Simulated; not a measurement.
# The cost of calculations on Ta3Se6

The system is a sheet of composition Ta3Se6. A run at the HSE06 level (9 atoms, 6×6×1 k mesh) took 2.7 min, on 8 threads of an AMD EPYC 7R43 (Zen 3). Every run below took under five minutes.

Cell: 9 atoms, edges of 3.436, 3.436 and 55.920 Å, angles of 90°, 90° and 120°. Single points, computed with an electronic-structure code. Settings: no spin polarisation. Each run used 8 threads of an AMD EPYC 7R43 (Zen 3).

| Method | Basis | k mesh | Gap (eV) | Wall time | Notes |
| --- | --- | --- | --- | --- | --- |
| PBE | PAW, 420 eV | 16×16×1 | none | 25 s |  |
| r²SCAN | PAW, 500 eV | 16×16×1 | none | 74 s | also fields on a grid |
| HSE06 | PAW, 420 eV | 6×6×1 | none | 2.7 min |  |

No ratio to PBE is drawn for r²SCAN or HSE06, since the runs differ in settings.

The HSE06 run was launched with `dft run input.yaml --threads 8 --pin off --max-ram 32768MiB --backend cpu --events-out ev --progress --plain --runs-dir out`.

Times are wall-clock times, each measured once on a shared host, where other jobs can slow it. The program was a development build of December 2026, and later builds may differ in speed. Results belong to these settings; their convergence is not shown here.
